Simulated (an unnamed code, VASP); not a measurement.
Be5Zn3Se8 at 2 levels of theory: results, times and hardware

The system is a periodic cell of composition Be5Zn3Se8. A run at the HSE06 level (64 atoms, 1×1×1 shifted k mesh) needed 26 s in the unnamed code, on one NVIDIA GB200 GPU and 8 threads of an Arm Neoverse V2.

Cell: 64 atoms, space group P1, edges of 10.639 Å, angles of 90°, 18.82 Å³ per atom. Single point with forces, populations and analysis of states, run with the unnamed code. Settings: plane waves to 420 eV with PAW; a 1×1×1 shifted k mesh; no spin polarisation; symmetry off. HSE06 took 26 s on one NVIDIA GB200 GPU and 8 threads of an Arm Neoverse V2. Result: gap 4.16 eV, largest force 0.146 eV/Å.

The cell is the same as above. Single point with forces, stress and fields on a grid, computed with VASP 6.6.1. Settings: plane waves to 600 eV with PAW (Be, Se, Zn); a 1×1×1 shifted k mesh; no spin polarisation; symmetry off. PBEsol result: gap 3.08 eV, pressure 0.3 GPa, largest force 0.065 eV/Å.

The HSE06 run was launched with:
    dft run in.yaml --threads 8 --pin off --max-ram 118750MiB --runs-dir r --events-out ev --progress --plain --backend cuda --devices 0, --max-vram 170GiB

Times are wall-clock times, each measured once on a host shared with other jobs, which makes it rough. Other jobs may have used the GPU too. The times of the unnamed code are those of a development build of December 2026. Gaps are read on the k mesh, which can miss the band edges. Results belong to these settings; their convergence is not shown here.
